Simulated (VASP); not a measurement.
# Hf3Ge at 2 levels of theory: results, times and hardware

The system is a crystal of composition Hf3Ge. A run at the r²SCAN level (4 atoms, 8×8×8 k mesh) finished in 2.9 min in VASP, with 1 MPI rank on an Intel Xeon.

Cell: 4 atoms, space group Pm-3m, edges of 4.312 Å, angles of 90°, 20.04 Å³ per atom. Single points, run with VASP 6.6.1. Settings: an 8×8×8 k mesh; no spin polarisation. Each one ran with 1 MPI rank on an Intel Xeon.
- PBE (plane waves to 500 eV with PAW (Ge_d, Hf_pv)): 31 s; no gap, pressure −0.4 GPa
- r²SCAN (plane waves to 550 eV with PAW (Ge_d, Hf_pv)): 2.9 min; no gap, pressure −2.6 GPa

No cost ratio is given, since the runs differ in settings. The time of r²SCAN includes a first step with PBE, which took 55 s.

Each step of the r²SCAN run was launched with `mpirun -np 1 vasp_std > vasp.out`.

Times are wall-clock times, each measured once on a host shared with other jobs, which makes it rough. The results hold for the settings shown, and need not be converged.
